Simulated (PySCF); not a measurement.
# LiBeCl3: results and run times by method

LiBeCl3 has 5 atoms, and is taken here as neutral and with spin multiplicity 1. An NMR calculation at the PBE0/pcSseg-2 level (171 basis functions) took 16 s in PySCF, on 1 thread of an Arm Neoverse V1. Every run below took under a minute.

Neighbour distances: Be–Cl 1.87 to 2.01 Å, Li–Cl 2.22 Å, Li–Be 2.67 Å. TDDFT calculation with polarisability, computed with PySCF 2.14.0 (with in-house routines). Settings: def2-SVPD (105 functions); density fitting. CAM-B3LYP (6 singlets and 2 triplets) took 9.6 s on 1 thread of an Arm Neoverse V1. Result: lowest singlet excitation 6.81 eV, HOMO–LUMO gap 8.67 eV.

The geometry is the same as above. NMR calculation with field gradients, run with PySCF 2.14.0 (with in-house routines). Settings: pcSseg-2 (171 functions); density fitting. PBE0 took 16 s on 1 thread of an Arm Neoverse V1. Result: HOMO–LUMO gap 6.81 eV.

Each time is the wall time of a single run on a shared host, where other jobs can slow it. The results hold for the settings shown, and need not be converged.
